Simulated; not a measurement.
# AlGeHOCl: results and run times by method

AlGeHOCl (SMILES [AlH][O][Ge][Cl]) has 5 atoms, and is taken here as neutral and with spin multiplicity 2. A run at the r²SCAN-D4/def2-SVP level (87 basis functions) needed 4.2 s, on 1 thread of an Intel Xeon at 2.7 GHz. Every run below took under ten seconds.

Neighbour distances: Ge–Cl 2.15 Å, Ge–O 1.79 Å, Al–O 1.68 Å, Al–H 1.58 Å. Single points, computed with an electronic-structure code. Settings: unrestricted. Each run used 1 thread of an Intel Xeon at 2.7 GHz.
- r²SCAN-D4 (def2-SVP, 87 functions; no search from other starts): 4.2 s; energy −2854.89414 hartree
- HF (STO-3G, 42 functions): 1.1 s; energy −2819.80740 hartree

No ratio is drawn from the two times, since the runs differ in settings.

The r²SCAN-D4/def2-SVP run was launched with `dft run input.yaml --threads 1 --pin off --max-ram 2610MiB --events-out events.jsonl --progress --plain --runs-dir runs`.

Times are wall-clock times, each measured once on a host shared with other jobs, which makes it rough. The program was a development build of December 2026, and later builds may differ in speed. Unless noted, its times include a search for a lower state from other starts. Results belong to these settings; their convergence is not shown here.
